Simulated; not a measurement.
What HF and r²SCAN cost for C4H6FNSi

C4H6FNSi (SMILES Fc1cc([SiH3])c[nH]1) has 13 atoms, and is taken here as neutral and with spin multiplicity 1. A run at the r²SCAN-D4/def2-SVP level (132 basis functions) took 3.0 s, on 2 threads of an Arm Neoverse V1. Every run below took under ten seconds.

Neighbour distances include: Si–C 1.87 Å, C–F 1.34 Å, C–N 1.36 Å, C–C 1.36 to 1.42 Å. Single points, run with an electronic-structure code. Hardware for each run: 2 threads of an Arm Neoverse V1.

Method     Basis                     Energy (hartree)  HOMO–LUMO gap (eV)  Wall time  Notes
r²SCAN-D4  def2-SVP (132 functions)  −599.58857        5.17                3.0 s      no search from other starts
HF         STO-3G (45 functions)     −590.47025        –                   0.26 s

No ratio is drawn from the two times, since the runs differ in settings.

The r²SCAN-D4/def2-SVP run was launched with:
    dft run input.yaml --threads 2 --pin off --max-ram 5220MiB --events-out events.jsonl --progress --plain --runs-dir runs

Each time is the wall time of a single run on a host shared with other jobs, which makes it rough. The program was a development build of December 2026, and later builds may differ in speed. Unless noted, its times include a search for a lower state from other starts. The results hold for the settings shown, and need not be converged.
